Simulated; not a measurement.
# C5H5BN2 at 3 levels of theory: results, times and hardware

C5H5BN2 (SMILES Bc1cc(C#C)n[nH]1) has 13 atoms, and is taken here as neutral and with spin multiplicity 1. A run at the CCSD(T)/def2-SVP level (137 basis functions) needed 74 s, on 2 threads of an Intel Xeon at 2.5 GHz (Skylake/Cascade Lake). Every run below took under five minutes.

Neighbour distances include: N–N 1.31 Å, C–N 1.35 to 1.38 Å, C–C 1.21 to 1.43 Å, B–C 1.52 Å. Single points, run with an electronic-structure code. Each run used 2 threads of an Intel Xeon at 2.5 GHz (Skylake/Cascade Lake).
- MP2 (def2-TZVPP, 318 functions; 8 frozen orbitals): 41 s; energy −327.11965 hartree, correlation energy −1.27196 hartree
- CCSD(T) (def2-SVP, 137 functions; 8 frozen orbitals): 74 s; energy −326.61529 hartree, correlation energy −1.13191 hartree

No ratio is drawn from the two times, since the runs differ in settings.

Another geometry was used too. Neighbour distances include: N–N 1.31 Å, C–N 1.34 to 1.37 Å, C–C 1.20 to 1.41 Å, B–C 1.52 Å. Single point, computed with an electronic-structure code. Settings: def2-SVP (137 functions); no search from other starts. r²SCAN-D4 took 9.0 s on 2 threads of an Intel Xeon at 2.5 GHz (Skylake/Cascade Lake). Result: energy −327.35770 hartree, HOMO–LUMO gap 3.46 eV.

The CCSD(T)/def2-SVP run was launched with `dft run input.yaml --threads 2 --pin off --max-ram 5220MiB --events-out events.jsonl --progress --plain --runs-dir runs`.

Times are wall-clock times, each measured once on a shared host, where other jobs can slow it. The program was a development build of December 2026, and later builds may differ in speed. Unless noted, its times include a search for a lower state from other starts. Results belong to these settings; their convergence is not shown here.
